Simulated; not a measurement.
What r²SCAN and CCSD(T) cost for C2H7O3Sc

C2H7O3Sc has 13 atoms, and is taken here as neutral and with spin multiplicity 1. A run at the CCSD(T)/def2-SVP level (136 basis functions) finished in 48 s, on 2 threads of an Arm Neoverse V2. Every run below took under a minute.

Neighbour distances include: Sc–O 1.90 to 2.24 Å, Sc–C 2.17 Å, C–O 1.25 Å, C–C 1.49 Å. Single points, run with an electronic-structure code. Each run used 2 threads of an Arm Neoverse V2.

Method   Basis                       Energy (hartree)  Correlation energy (hartree)  Wall time  Notes
MP2      def2-TZVPP (317 functions)  −1065.76494       −1.36681                      13 s       10 frozen orbitals
CCSD(T)  def2-SVP (136 functions)    −1065.07779       −1.15065                      48 s       10 frozen orbitals

No cost ratio is given, since the runs differ in settings.

Another geometry was used too. Neighbour distances include: Sc–O 1.94 to 2.24 Å, Sc–C 2.19 Å, C–O 1.27 Å, C–C 1.52 Å. Single point, run with an electronic-structure code. Settings: def2-SVP (136 functions); no search from other starts. r²SCAN-D4 took 3.3 s on 2 threads of an Arm Neoverse V2. Result: energy −1066.33263 hartree, HOMO–LUMO gap 2.67 eV.

The CCSD(T)/def2-SVP run was launched with:
    dft run input.yaml --threads 2 --pin off --max-ram 6090MiB --events-out events.jsonl --progress --plain --runs-dir runs

Each time is the wall time of a single run on a shared host, where other jobs can slow it. The times of the program are those of a development build of December 2026. Unless noted, its times include a search for a lower state from other starts. Results belong to these settings; their convergence is not shown here.
